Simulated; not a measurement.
# Timings for AlSi2H2Te: HF and r²SCAN

AlSi2H2Te (SMILES [Si]1=[Te]2[SiH+][AlH-]12) has 6 atoms, and is taken here as neutral and with spin multiplicity 2. A run at the r²SCAN-D4/def2-SVP level (90 basis functions) needed 6.6 s, on 2 threads of an Arm Neoverse V2. Every run below took under ten seconds.

Neighbour distances include: Si–Te 2.49 to 2.80 Å, Al–Te 3.09 Å, Al–Si 2.35 to 2.44 Å, Si–H 1.57 Å. Single points, computed with an electronic-structure code. Settings: unrestricted. Each one ran with 2 threads of an Arm Neoverse V2.

| Method | Basis | Energy (hartree) | Wall time | Notes |
| --- | --- | --- | --- | --- |
| r²SCAN-D4 | def2-SVP (90 functions) | −1090.34104 | 6.6 s | no search from other starts; core potential |
| HF | STO-3G (56 functions) | −7358.42181 | 3.9 s |  |

No ratio is drawn from the two times, since the runs differ in settings.

The r²SCAN-D4/def2-SVP run was launched with `dft run input.yaml --threads 2 --pin off --max-ram 4350MiB --events-out events.jsonl --progress --plain --runs-dir runs`.

Times are wall-clock times, each measured once on a shared host, where other jobs can slow it. The times of the program are those of a development build of December 2026. Unless noted, its times include a search for a lower state from other starts. Results belong to these settings; their convergence is not shown here.
